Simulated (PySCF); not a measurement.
# C5H12P2 at 2 levels of theory: results, times and hardware

C5H12P2 (SMILES C=C(C)P(C)CP) has 19 atoms, and is taken here as neutral and with spin multiplicity 1. An NMR calculation at the B3LYP/pcSseg-1 level (193 basis functions) took 28 s in PySCF, on 1 thread of an Arm Neoverse V1. Every run below took under a minute.

Neighbour distances: C–P 1.84 to 1.87 Å, C–C 1.33 to 1.50 Å, P–H 1.39 to 1.40 Å, C–H 1.08 to 1.09 Å. NMR calculation, computed with PySCF 2.14.0 (with in-house routines). Settings: pcSseg-1 (193 functions); density fitting. B3LYP took 28 s on 1 thread of an Arm Neoverse V1. Result: mean C shielding 111.6 ppm, mean H shielding 29.31 ppm, HOMO–LUMO gap 6.13 eV.

Another geometry was used too. Neighbour distances: C–P 1.84 to 1.87 Å, C–C 1.33 to 1.50 Å, P–H 1.39 Å, C–H 1.08 to 1.10 Å. NMR calculation with field gradients, run with PySCF 2.14.0 (with in-house routines). Settings: pcSseg-1 (193 functions); density fitting. PBE0 took 27 s on 1 thread of an Arm Neoverse V2. Result: mean C shielding 118.0 ppm, mean H shielding 29.34 ppm, HOMO–LUMO gap 6.53 eV.

Times are wall-clock times, each measured once on a shared host, where other jobs can slow it. Results belong to these settings; their convergence is not shown here.
